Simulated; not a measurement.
# Timings for C3H8Cl2Si2: r²SCAN, CCSD(T) and more

C3H8Cl2Si2 has 15 atoms, and is taken here as neutral and with spin multiplicity 1. A run at the CCSD(T)/def2-SVP level (154 basis functions) finished in 34 s, on 4 threads of an Arm Neoverse V1. Every run below took under a minute.

Neighbour distances include: Si–Cl 2.10 Å, Si–Si 2.64 Å, C–Cl 1.81 Å, Si–C 1.90 to 1.92 Å. Single points, run with an electronic-structure code. Hardware for each run: 4 threads of an Arm Neoverse V1.
- MP2 (def2-TZVPP, 373 functions; 23 frozen orbitals): 20 s; energy −1616.42417 hartree, correlation energy −1.13382 hartree
- CCSD(T) (def2-SVP, 154 functions; 23 frozen orbitals): 34 s; energy −1615.62289 hartree, correlation energy −0.98726 hartree

No cost ratio is given, since the runs differ in settings.

Another geometry was used too. Neighbour distances include: Si–Cl 2.03 Å, Si–Si 2.75 Å, C–Cl 1.78 Å, Si–C 1.91 to 1.93 Å. Single point, run with an electronic-structure code. Settings: def2-SVP (154 functions); no search from other starts. r²SCAN-D4 took 2.7 s on 4 threads of an Arm Neoverse V1. Result: energy −1617.85276 hartree.

The CCSD(T)/def2-SVP run was launched with `dft run input.yaml --threads 4 --pin off --max-ram 7830MiB --events-out events.jsonl --progress --plain --runs-dir runs`.

Times are wall-clock times, each measured once on a host shared with other jobs, which makes it rough. The program was a development build of December 2026, and later builds may differ in speed. Unless noted, its times include a search for a lower state from other starts. Results belong to these settings; their convergence is not shown here.
